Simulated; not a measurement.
# How long does CCSD(T) take for SiH3SeO?

SiH3SeO has 6 atoms, and is taken here with a charge of −1 and with spin multiplicity 1. A run at the CCSD(T)/def2-TZVPPD level (196 basis functions) took 2.2 min, on 2 threads of an Arm Neoverse V1. Every run below took under five minutes.

Neighbour distances: Si–Se 2.27 Å, Se–O 1.66 Å, Se–H 1.50 to 1.56 Å, Si–H 1.54 Å. Single points, computed with an electronic-structure code. Settings: def2-TZVPPD (196 functions). Hardware for each run: 2 threads of an Arm Neoverse V1.
- PBE-D4: 3.2 s; energy −2767.43714 hartree
- r²SCAN-D4: 7.0 s; energy −2767.93390 hartree
- B3LYP-D4: 6.0 s; energy −2768.07240 hartree
- PBE0-D4: 4.9 s; energy −2767.52163 hartree, HOMO–LUMO gap 2.92 eV
- ωB97M-V: 19 s; energy −2767.80927 hartree
- CCSD(T) (15 frozen orbitals): 2.2 min; energy −2765.99484 hartree, correlation energy −0.74487 hartree

With matching settings and hardware, r²SCAN-D4 took about 2.2 times as long as PBE-D4, ωB97M-V about 6.0 times and CCSD(T) about 42 times.

The CCSD(T) run was launched with `dft run in.yaml --threads 2 --pin off --events-out ev --progress --plain --max-ram 4352MiB`.

Each time is the wall time of a single run on a shared host, where other jobs can slow it. The program was a development build of December 2026, and later builds may differ in speed. Unless noted, its times include a search for a lower state from other starts. Results belong to these settings; their convergence is not shown here.
